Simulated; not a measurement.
# C2H4OSi: results and run times by method

C2H4OSi has 8 atoms, and is taken here as neutral and with spin multiplicity 1. A geometry optimisation at the PBE0-D4/def2-TZVP level (154 basis functions) finished in 43 s, on 2 threads of an Arm Neoverse V1. Every run below took under a minute.

Neighbour distances at the start include: Si–C 1.82 Å, C–O 1.30 Å, C–C 1.33 Å, Si–H 1.50 to 1.51 Å. Geometry optimisation, computed with an electronic-structure code. Settings: def2-TZVP (154 functions). PBE0-D4 took 43 s on 2 threads of an Arm Neoverse V1. Result: energy −442.96112 hartree, dipole 2.00 D.

Neighbour distances at the start include: Si–C 1.81 Å, C–O 1.30 Å, C–C 1.21 Å, Si–H 1.48 to 1.49 Å. Geometry optimisation, run with an electronic-structure code. Settings: def2-SVP (80 functions). PBE-D4 took 24 s on 2 threads of an Arm Neoverse N1. Result: energy −442.77514 hartree, dipole 1.14 D.

The PBE0-D4/def2-TZVP run was launched with `dft run in.yaml --threads 2 --pin off --events-out ev --progress --plain --max-ram 4352MiB`.

Each time is the wall time of a single run on a shared host, where other jobs can slow it. The times of the program are those of a development build of December 2026. Unless noted, its times include a search for a lower state from other starts. Results belong to these settings; their convergence is not shown here.
